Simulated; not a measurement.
How long does CCSDT(Q) take for SiP?

SiP has 2 atoms, and is taken here with a charge of −1 and with spin multiplicity 5, which need not be its ground state. A run at the CCSDT(Q)/aug-cc-pVDZ level (54 basis functions) needed 49 s, on 1 thread of an Arm Neoverse V1. Every run below took under a minute.

Neighbour distances: Si–P 2.18 Å. Single points, run with an electronic-structure code. Settings: unrestricted. Each run used 1 thread of an Arm Neoverse V1.

Method     Basis                       Energy (hartree)  Correlation energy (hartree)  Wall time  Notes
BLYP       aug-cc-pVDZ (54 functions)  −630.71974        –                             17 s
PBE        aug-cc-pVDZ (54 functions)  −630.42176        –                             12 s
r²SCAN     aug-cc-pVDZ (54 functions)  −630.67471        –                             23 s       also forces
HF         aug-cc-pVDZ (54 functions)  −629.59477        –                             1.8 s
B3LYP      aug-cc-pVDZ (54 functions)  −630.75921        –                             4.1 s
CAM-B3LYP  aug-cc-pVDZ (54 functions)  −630.73179        –                             4.3 s
ωB97M-V    aug-cc-pVDZ (54 functions)  −630.68232        –                             19 s       also forces
B2PLYP     aug-cc-pVDZ (54 functions)  −630.46818        –                             4.7 s      10 frozen orbitals
RPA@PBE    aug-cc-pVDZ (54 functions)  −629.87657        −0.29668                      14 s       10 frozen orbitals
CCSD(T)    aug-cc-pVDZ (54 functions)  −629.78116        −0.18639                      14 s       10 frozen orbitals; also forces
CCSDT      STO-3G (18 functions)       −622.15850        −0.01704                      0.45 s     10 frozen orbitals
CCSDT(Q)   aug-cc-pVDZ (54 functions)  −629.78310        −0.18833                      49 s       10 frozen orbitals

No ratio to PBE/aug-cc-pVDZ is drawn for the higher levels, because of different settings or searches for a lower state. The highest filled level lies above zero in at least one run, where the extra charge is then held only by the finite basis. CCSDT(Q)/aug-cc-pVDZ lies 1.94 millihartree below CCSD(T)/aug-cc-pVDZ.

The CCSDT(Q)/aug-cc-pVDZ run was launched with:
    dft run in.yaml --threads 1 --pin off --events-out ev --progress --plain --max-ram 2393MiB

Each time is the wall time of a single run on a shared host, where other jobs can slow it. The times of the program are those of a development build of December 2026. Unless noted, its times include a search for a lower state from other starts. Results belong to these settings; their convergence is not shown here.
